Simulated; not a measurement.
What r²SCAN and PBE0 cost for MoH2O2Cl2F2

MoH2O2Cl2F2 (SMILES [OH][Mo]([OH])([F])([F])([Cl])[Cl]) has 9 atoms, and is taken here as neutral and with spin multiplicity 3, which need not be its ground state. A run at the PBE0/def2-SVPD level (196 basis functions) needed 1.9 min, on 2 threads of an Arm Neoverse V1. Every run below took under five minutes.

Neighbour distances: Mo–Cl 2.32 Å, Mo–F 1.85 Å, Mo–O 1.82 Å, O–H 0.97 Å. Single point, computed with an electronic-structure code. Settings: def2-SVPD (196 functions); unrestricted; core potential. PBE0 took 1.9 min on 2 threads of an Arm Neoverse V1. Result: energy −1338.84058 hartree.

Another geometry was used too. Neighbour distances: Mo–Cl 2.32 Å, Mo–F 1.78 Å, Mo–O 1.74 Å, O–H 0.96 Å. Single point, run with an electronic-structure code. Settings: def2-SVP (133 functions); unrestricted; no search from other starts; core potential. r²SCAN-D4 took 17 s on 2 threads of an Arm Neoverse V1. Result: energy −1339.28553 hartree.

The PBE0/def2-SVPD run was launched with:
    dft run input.yaml --threads 2 --pin off --max-ram 6090MiB --events-out events.jsonl --progress --plain --runs-dir runs

Times are wall-clock times, each measured once on a host shared with other jobs, which makes it rough. The program was a development build of December 2026, and later builds may differ in speed. Unless noted, its times include a search for a lower state from other starts. The results hold for the settings shown, and need not be converged.
